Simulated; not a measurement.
# The cost of calculations on TaGe

The system is a crystal of composition TaGe. A run at the r²SCAN level (8 atoms, 6×6×6 k mesh) took 17 s, on 1 thread of an Intel Xeon Gold 6455B (Sapphire Rapids).

Cell: 8 atoms, space group P2_13, edges of 5.139 Å, angles of 90°, 16.96 Å³ per atom. Single points with forces and stress, computed with an electronic-structure code. Settings: no spin polarisation. Each run used 1 thread of an Intel Xeon Gold 6455B (Sapphire Rapids).

| Method | Basis | k mesh | Gap (eV) | Pressure (GPa) | Largest force (eV/Å) | Wall time |
| --- | --- | --- | --- | --- | --- | --- |
| PBE | PAW, 420 eV | 4×4×4 | none | 0.0 | 0.034 | 3.6 s |
| r²SCAN | PAW, 500 eV | 6×6×6 | none | −3.3 | 0.109 | 17 s |

No ratio is drawn from the two times, since the runs differ in settings.

The r²SCAN run was launched with `dft run input.yaml --threads 1 --pin off --max-ram 2560MiB --backend cpu --events-out ev --progress --plain --runs-dir out`.

Times are wall-clock times, each measured once on a shared host, where other jobs can slow it. The program was a development build of December 2026, and later builds may differ in speed. The results hold for the settings shown, and need not be converged.
